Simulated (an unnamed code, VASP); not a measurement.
# CrSeO: results and run times by method

The system is a slab of composition CrSeO. A run at the HSE06 level (3 atoms, 9×9×1 k mesh) took 2.9 min in the unnamed code, on 4 threads of an Arm Neoverse V1.

Cell: 3 atoms, edges of 2.918, 2.918 and 29.638 Å, angles of 90°, 90° and 120°. Single points, computed with the unnamed code. Settings: no spin polarisation.

| Method | Basis | k mesh | Gap (eV) | Largest force (eV/Å) | Wall time | Hardware | Notes |
| --- | --- | --- | --- | --- | --- | --- | --- |
| PBE | PAW, 420 eV | 9×9×1 | none | 0.368 | 2.7 s | 4 threads, Arm Neoverse V1 | also forces, stress and fields on a grid |
| r²SCAN | PAW, 500 eV | 9×9×1 | none | – | 39 s | 1 × NVIDIA H100 + 2 threads, AMD EPYC 7R13 (Zen 3) | also bands on a path and Wannier functions |
| r²SCAN | PAW, 500 eV | 12×12×1 | none | 0.000 | 8.2 s | 4 threads, Arm Neoverse V1 | also forces, stress and bands on a path |
| HSE06 | PAW, 420 eV | 9×9×1 | none | 0.661 | 2.9 min | 4 threads, Arm Neoverse V1 | also forces, stress and bands on a path |
| PBE0 | PAW, 420 eV | 9×9×1 | 0.70 | 0.863 | 3.5 min | 4 threads, Arm Neoverse V1 | also forces and stress |

No ratio to PBE is drawn for the higher levels, since the runs differ in hardware or settings. PBE0 gives a gap of 0.70 eV where PBE gives none.

The starting cell is the same as above. Relaxation of the atoms and part of the cell, computed with the unnamed code. Settings: plane waves to 420 eV with PAW; a 6×6×1 k mesh; no spin polarisation. HSE06 took 4.8 min on 4 threads of an Arm Neoverse V1. Result: gap 0.25 eV.

Another structure of this composition, at the start: 3 atoms, edges of 2.932, 2.932 and 29.638 Å, angles of 90°, 90° and 120°. Relaxations of the atoms and part of the cell, computed with the unnamed code. Settings: a 12×12×1 k mesh; no spin polarisation. Each run used 4 threads of an Arm Neoverse V1.

| Method | Basis | Gap (eV) | Wall time | Notes |
| --- | --- | --- | --- | --- |
| PBEsol | PAW, 420 eV | none | 25 s | also fields on a grid |
| r²SCAN | PAW, 500 eV | none | 31 s |  |

No ratio is drawn from the two times, since the runs differ in settings.

Another structure of this composition: 3 atoms, edges of 3.022, 3.022 and 29.233 Å, angles of 90°, 90° and 120°. Single points with forces and stress, run with VASP 6.6.1. Settings: plane waves to 520 eV with PAW (Cr_pv, O, Se); no spin polarisation. Each one ran with 1 MPI rank on an Intel Xeon.

| Method | k mesh | Gap (eV) | Largest force (eV/Å) |
| --- | --- | --- | --- |
| PBE | 12×12×1 | none | 0.397 |
| r²SCAN | 12×12×1 | none | 0.070 |
| HSE06 | 6×6×1 | none | 0.362 |

The HSE06 (unnamed code, single point) run was launched with `dft run input.yaml --threads 4 --pin off --max-ram 5529MiB --backend cpu --events-out ev --progress --plain --runs-dir out`.

Times are wall-clock times, each measured once on a shared host, where other jobs can slow it. Other jobs may have used the GPU too. The unnamed code was a development build of December 2026, and later builds may differ in speed. Gaps lie between the cell's highest filled and lowest empty level on the k mesh. The results hold for the settings shown, and need not be converged.
